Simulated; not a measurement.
# How long does CCSD(T) take for CH7Cl2GeNSi?

CH7Cl2GeNSi (SMILES C[N]([SiH2]Cl)[GeH2][Cl]) has 13 atoms, and is taken here as neutral and with spin multiplicity 1. A run at the CCSD(T)/def2-TZVPP level (334 basis functions) finished in 8.0 s, on one NVIDIA H100 GPU and 2 threads of an AMD EPYC 7R13 (Zen 3). Every run below took under ten seconds.

Neighbour distances include: Ge–Cl 2.16 Å, Ge–N 1.83 Å, Si–Cl 2.07 Å, Si–N 1.70 Å. Single points, run with an electronic-structure code. Each one ran with one NVIDIA H100 GPU and 2 threads of an AMD EPYC 7R13 (Zen 3).

| Method | Basis | Energy (hartree) | Correlation energy (hartree) | HOMO–LUMO gap (eV) | Dipole (D) | Wall time | Notes |
| --- | --- | --- | --- | --- | --- | --- | --- |
| PBE-D4 | def2-TZVPP (334 functions) | −3383.20663 | – | 5.25 | 0.76 | 2.3 s | also forces |
| r²SCAN-D4 | def2-TZVPP (334 functions) | −3384.02093 | – | 5.84 | 0.76 | 2.4 s | also forces |
| B3LYP-D4 | def2-TZVPP (334 functions) | −3384.29064 | – | 6.99 | 0.72 | 2.6 s | also forces |
| PBE0-D4 | def2-TZVPP (334 functions) | −3383.37876 | – | 7.50 | – | 3.2 s |  |
| ωB97X-V | def2-TZVPP (334 functions) | −3383.77255 | – | 11.96 | – | 2.9 s |  |
| B2PLYP | def2-TZVPP (334 functions) | −3383.33733 | – | – | – | 2.5 s | 26 frozen orbitals |
| MP2 | def2-QZVPP (623 functions) | −3381.46395 | −1.47897 | – | – | 5.5 s | 26 frozen orbitals |
| CCSD(T) | def2-TZVPP (334 functions) | −3381.15797 | −1.25458 | – | – | 8.0 s | 26 frozen orbitals |

No ratio to PBE-D4/def2-TZVPP is drawn for the higher levels, because of different settings or a GPU on a shared host.

The CCSD(T)/def2-TZVPP run was launched with `dft run in.yaml --threads 2 --pin off --events-out ev --progress --plain --max-ram 31744MiB --backend cuda --devices 0, --max-vram 18GiB`.

Times are wall-clock times, each measured once on a shared host, where other jobs can slow it. Other jobs may have used the GPU too. The times of the program are those of a development build of December 2026. Unless noted, its times include a search for a lower state from other starts. Results belong to these settings; their convergence is not shown here.
